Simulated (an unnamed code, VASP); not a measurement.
# P2S3 at 2 levels of theory: results, times and hardware

The system is a crystal of composition P2S3. A relaxation of cell and atoms at the r²SCAN+rVV10 level (10 atoms, 4×4×4 k mesh) finished in 2.8 min in the unnamed code, on 4 threads of an Arm Neoverse V1.

Starting cell: 10 atoms, space group C2/c, edges of 7.910, 7.910 and 5.932 Å, angles of 93.3°, 93.3° and 123.5°, 30.71 Å³ per atom. Relaxation of cell and atoms, run with the unnamed code. Further output: fields on a grid. Settings: plane waves to 500 eV with PAW; a 4×4×4 k mesh; no spin polarisation. r²SCAN+rVV10 took 2.8 min on 4 threads of an Arm Neoverse V1. Result: relaxed volume 27.85 Å³/atom, no gap.

The cell is the same as at the start above. Single point with forces and stress, run with VASP 6.6.1. Settings: plane waves to 500 eV with PAW (P, S); a 2×2×2 k mesh; no spin polarisation; PBEsol. Result: gap 0.78 eV, pressure −0.1 GPa, largest force 0.056 eV/Å.

The r²SCAN+rVV10 run was launched with `dft run input.yaml --threads 4 --pin off --max-ram 4608MiB --backend cpu --events-out ev --progress --plain --runs-dir out`.

Each time is the wall time of a single run on a host shared with other jobs, which makes it rough. The unnamed code was a development build of December 2026, and later builds may differ in speed. Gaps are read on the k mesh, which can miss the band edges. The results hold for the settings shown, and need not be converged.
